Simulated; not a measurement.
# The cost of calculations on C6H6OS

C6H6OS (SMILES O=CC1=C(S)CC=C1) has 14 atoms, and is taken here as neutral and with spin multiplicity 1. A run at the CCSD(T)/def2-SVP level (146 basis functions) needed 88 s, on 2 threads of an Arm Neoverse V1. Every run below took under five minutes.

Neighbour distances include: C–S 1.72 Å, C–O 1.24 Å, C–C 1.35 to 1.50 Å, S–H 1.40 Å. Single points, run with an electronic-structure code. Each one ran with 2 threads of an Arm Neoverse V1.
- MP2 (def2-TZVPP, 343 functions; 12 frozen orbitals): 31 s; energy −704.53293 hartree, correlation energy −1.36433 hartree
- CCSD(T) (def2-SVP, 146 functions; 12 frozen orbitals): 88 s; energy −703.89237 hartree, correlation energy −1.20432 hartree

No ratio is drawn from the two times, since the runs differ in settings.

Another geometry was used too. Neighbour distances include: C–S 1.71 Å, C–O 1.23 Å, C–C 1.34 to 1.50 Å, S–H 1.36 Å. Single point, computed with an electronic-structure code. Settings: def2-SVP (146 functions); no search from other starts. r²SCAN-D4 took 4.8 s on 2 threads of an Arm Neoverse V1. Result: energy −705.08381 hartree, HOMO–LUMO gap 2.68 eV.

The CCSD(T)/def2-SVP run was launched with `dft run input.yaml --threads 2 --pin off --max-ram 5220MiB --events-out events.jsonl --progress --plain --runs-dir runs`.

Times are wall-clock times, each measured once on a shared host, where other jobs can slow it. The times of the program are those of a development build of December 2026. Unless noted, its times include a search for a lower state from other starts. The results hold for the settings shown, and need not be converged.
